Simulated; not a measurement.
# Timings for CaPb: PBE and r²SCAN

The system is a crystal of composition CaPb. A relaxation of cell and atoms at the r²SCAN level (2 atoms, 6×6×4 k mesh) needed 15 s, on 1 thread of a virtual AMD Turin (Zen 5).

Starting cell: 2 atoms, space group P-6m2, edges of 4.047, 4.047 and 3.948 Å, angles of 90°, 90° and 120°, 28.00 Å³ per atom. Relaxations of cell and atoms, computed with an electronic-structure code. Settings: a 6×6×4 k mesh; no spin polarisation.
- PBE (plane waves to 420 eV with PAW): 11 s on 1 thread of an Intel Xeon Platinum 8375C (Ice Lake); relaxed volume 34.25 Å³/atom, no gap
- r²SCAN (plane waves to 500 eV with PAW): 15 s on 1 thread of a virtual AMD Turin (Zen 5); relaxed volume 33.68 Å³/atom, no gap

No cost ratio is given, since the runs differ in hardware and settings.

The r²SCAN run was launched with `dft run input.yaml --threads 1 --pin off --max-ram 3072MiB --backend cpu --events-out ev --progress --plain --runs-dir out`.

Times are wall-clock times, each measured once on a host shared with other jobs, which makes it rough. The times of the program are those of a development build of December 2026. Results belong to these settings; their convergence is not shown here.
